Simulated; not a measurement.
# What HF and r²SCAN cost for C5H7BS

C5H7BS (SMILES CC1=CBC(S)=C1) has 14 atoms, and is taken here as neutral and with spin multiplicity 1. A run at the r²SCAN-D4/def2-SVP level (137 basis functions) finished in 2.2 s, on 2 threads of an Intel Xeon Platinum 8488C (Sapphire Rapids). Every run below took under ten seconds.

Neighbour distances include: C–S 1.75 Å, C–C 1.34 to 1.48 Å, B–C 1.54 to 1.60 Å, S–H 1.33 Å. Single points, run with an electronic-structure code. Each one ran with 2 threads of an Intel Xeon Platinum 8488C (Sapphire Rapids).

| Method | Basis | Energy (hartree) | HOMO–LUMO gap (eV) | Wall time | Notes |
| --- | --- | --- | --- | --- | --- |
| r²SCAN-D4 | def2-SVP (137 functions) | −617.28576 | 1.46 | 2.2 s | no search from other starts |
| HF | STO-3G (46 functions) | −608.58794 | – | 0.28 s |  |

No ratio is drawn from the two times, since the runs differ in settings.

The r²SCAN-D4/def2-SVP run was launched with `dft run input.yaml --threads 2 --pin off --max-ram 5220MiB --events-out events.jsonl --progress --plain --runs-dir runs`.

Times are wall-clock times, each measured once on a host shared with other jobs, which makes it rough. The program was a development build of December 2026, and later builds may differ in speed. Unless noted, its times include a search for a lower state from other starts. The results hold for the settings shown, and need not be converged.
